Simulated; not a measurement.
# Timings for CH3F2NOSi: PBE0-DH and r²SCANh

CH3F2NOSi has 9 atoms, and is taken here with a charge of +1 and with spin multiplicity 2. A run at the r²SCANh-D4/aug-pcseg-2 level (349 basis functions) finished in 2.5 min, on 4 threads of an Arm Neoverse V1. Every run below took under five minutes.

Neighbour distances include: Si–F 1.58 to 1.59 Å, Si–N 1.73 Å, C–O 1.21 Å, C–N 1.36 Å. Single point with forces, run with an electronic-structure code. Settings: def2-mTZVP (131 functions); unrestricted. PBE0-DH (10 frozen orbitals) took 8.0 s on 4 threads of an Arm Neoverse V1. Result: energy −658.42846 hartree.

Another geometry was used too. Neighbour distances include: Si–F 1.52 to 1.59 Å, Si–N 1.77 Å, C–O 1.25 Å, C–N 1.34 Å. The geometry need not be a minimum. Single point with forces, run with an electronic-structure code. Settings: aug-pcseg-2 (349 functions); unrestricted. r²SCANh-D4 took 2.5 min on 4 threads of an Arm Neoverse V1. Result: energy −658.82174 hartree.

The r²SCANh-D4/aug-pcseg-2 run was launched with `dft run in.yaml --threads 4 --pin off --events-out ev --progress --plain --max-ram 10444MiB`.

Times are wall-clock times, each measured once on a shared host, where other jobs can slow it. The times of the program are those of a development build of December 2026. Unless noted, its times include a search for a lower state from other starts. The results hold for the settings shown, and need not be converged.
